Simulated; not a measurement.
# C4H10N2: results and run times by method

C4H10N2 has 16 atoms, and is taken here with a charge of +1 and with spin multiplicity 2. A run at the CCSD(T)/def2-TZVPP level (326 basis functions) finished in 66 s, on one NVIDIA H100 GPU and 2 threads of an AMD EPYC 7R13 (Zen 3).

Neighbour distances: C–N 1.45 to 1.46 Å, C–C 1.54 Å, N–H 1.01 Å, C–H 1.09 to 1.10 Å. Single points, run with an electronic-structure code. Settings: unrestricted. Each run used one NVIDIA H100 GPU and 2 threads of an AMD EPYC 7R13 (Zen 3).

| Method | Basis | Energy (hartree) | Correlation energy (hartree) | Wall time | Notes |
| --- | --- | --- | --- | --- | --- |
| PBE-D4 | def2-TZVPP (326 functions) | −267.39552 | – | 9.5 s |  |
| r²SCAN-D4 | def2-TZVPP (326 functions) | −267.57321 | – | 16 s |  |
| B3LYP-D4 | def2-TZVPP (326 functions) | −267.74566 | – | 9.0 s |  |
| PBE0-D4 | def2-TZVPP (326 functions) | −267.41488 | – | 12 s |  |
| ωB97M-V | def2-TZVPP (326 functions) | −267.58654 | – | 19 s |  |
| B2PLYP | def2-TZVPP (326 functions) | −267.47413 | – | 20 s | 6 frozen orbitals |
| MP2 | def2-QZVPP (642 functions) | −267.12791 | −1.12282 | 21 s | 6 frozen orbitals |
| CCSD(T) | def2-TZVPP (326 functions) | −267.15212 | −1.15915 | 66 s | 6 frozen orbitals |

No ratio to PBE-D4/def2-TZVPP is drawn for the higher levels, because of different settings or searches for a lower state.

The CCSD(T)/def2-TZVPP run was launched with `dft run in.yaml --threads 2 --pin off --events-out ev --progress --plain --max-ram 32768MiB --backend cuda --devices 0, --max-vram 18GiB`.

Each time is the wall time of a single run on a host shared with other jobs, which makes it rough. Other jobs may have used the GPU too. The program was a development build of December 2026, and later builds may differ in speed. Unless noted, its times include a search for a lower state from other starts. The results hold for the settings shown, and need not be converged.
